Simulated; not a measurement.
Timings for Li3Br3: PBE, RPA@PBE and more

Li3Br3 has 6 atoms, and is taken here with a charge of −1 and with spin multiplicity 2. A run at the RPA@PBE/def2-TZVPD level (222 basis functions) took 12 s, on 4 threads of an Arm Neoverse V2, building on an earlier run.

Neighbour distances: Li–Br 2.45 to 2.56 Å, Li–Li 2.93 to 3.14 Å. Single points, run with an electronic-structure code. Settings: unrestricted; no search from other starts. Each run used 4 threads of an Arm Neoverse V2.

Method      Basis                       Energy (hartree)  Correlation energy (hartree)  Wall time  Notes
PBE-D4      def2-TZVPD (222 functions)  −7744.17349       –                             7.0 s      started from an earlier run; also forces
r²SCAN-D4   def2-TZVPD (222 functions)  −7745.35080       –                             17 s       started from an earlier run
HF          STO-3G (69 functions)       −7656.41790       –                             0.55 s
LC-ωPBE     def2-TZVPD (222 functions)  −7744.30259       –                             9.5 s      started from an earlier run
PBE0-D4     def2-TZVPD (222 functions)  −7744.46011       –                             14 s       started from an earlier run
r²SCANh-D4  def2-TZVPD (222 functions)  −7745.35026       –                             20 s       started from an earlier run
PBE-QIDH    def2-TZVPD (222 functions)  −7743.54559       –                             17 s       27 frozen orbitals; started from an earlier run
MP2         def2-TZVPD (222 functions)  −7740.94577       −0.96235                      8.5 s      27 frozen orbitals; started from an earlier run
RPA@PBE     def2-TZVPD (222 functions)  −7741.42760       −1.49593                      12 s       27 frozen orbitals; started from an earlier run

No ratio to PBE-D4/def2-TZVPD is drawn for the higher levels, since the runs differ in settings. The highest filled level lies above zero in at least one run, where the extra charge is then held only by the finite basis.

The RPA@PBE/def2-TZVPD run was launched with:
    dft run in.yaml --threads 4 --pin off --events-out ev --progress --plain --max-ram 4787MiB

Each time is the wall time of a single run on a host shared with other jobs, which makes it rough. The times of the program are those of a development build of December 2026. Results belong to these settings; their convergence is not shown here.
